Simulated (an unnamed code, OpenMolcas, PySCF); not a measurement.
# Timings for C3H3F: PBE, CCSD(T) and more

C3H3F (SMILES C#CCF) has 7 atoms, and is taken here as neutral and with spin multiplicity 1. A run at the CCSD(T)/def2-TZVPP level (166 basis functions) finished in 24 s in the unnamed code, on 2 threads of an Arm Neoverse V2.

Neighbour distances: C–F 1.38 Å, C–C 1.20 to 1.45 Å, C–H 1.06 to 1.09 Å. Single points, run with the unnamed code. Settings: def2-TZVPP (166 functions). Each one ran with 2 threads of an Arm Neoverse V2.

| Method | Energy (hartree) | Correlation energy (hartree) | HOMO–LUMO gap (eV) | Wall time | Notes |
| --- | --- | --- | --- | --- | --- |
| PBE-D4 | −215.72266 | – | – | 1.1 s |  |
| r²SCAN-D4 | −215.85426 | – | – | 2.2 s |  |
| B3LYP-D4 | −215.98103 | – | – | 1.4 s |  |
| PBE0-D4 | −215.73014 | – | 8.25 | 1.4 s |  |
| ωB97M-V | −215.89490 | – | – | 4.5 s |  |
| CCSD(T) | −215.56294 | −0.76497 | – | 24 s | 4 frozen orbitals |

At the same numerical settings on the same kind of machine, r²SCAN-D4 took about 2.1 times as long as PBE-D4, ωB97M-V about 4.3 times and CCSD(T) about 23 times.

Neighbour distances: C–F 1.38 Å, C–C 1.20 to 1.45 Å, C–H 1.06 to 1.09 Å. NMR calculations, run with PySCF 2.14.0 (with in-house routines). Settings: pcSseg-2 (186 functions); density fitting. Hardware for each run: 1 thread of an AMD EPYC 7R43 (Zen 3).

| Method | Mean C shielding (ppm) | Mean H shielding (ppm) | HOMO–LUMO gap (eV) |
| --- | --- | --- | --- |
| KT3 | 107.6 | 27.35 | 5.92 |
| ωB97X-D | 103.9 | 27.55 | 11.92 |

Another geometry was used too. Neighbour distances: C–F 1.38 Å, C–C 1.20 to 1.45 Å, C–H 1.05 to 1.10 Å. Single points with forces, computed with OpenMolcas 26.06. Hardware for each run: 1 thread of an Arm Neoverse V1.

| Method | Basis | Energy (hartree) | HOMO–LUMO gap (eV) | Dipole (D) |
| --- | --- | --- | --- | --- |
| PBE | def2-TZVP (142 functions) | −215.71745 | 5.94 | 1.56 |
| HF | def2-SVP (71 functions) | −214.53975 | 15.53 | 2.04 |
| B3LYP | def2-SVP (71 functions) | −215.71370 | 8.02 | 1.67 |

The CCSD(T)/def2-TZVPP run was launched with `dft run in.yaml --threads 2 --pin off --events-out ev --progress --plain --max-ram 4352MiB`.

Each time is the wall time of a single run on a shared host, where other jobs can slow it. The unnamed code was a development build of December 2026, and later builds may differ in speed. Unless noted, its times include a search for a lower state from other starts. The results hold for the settings shown, and need not be converged.
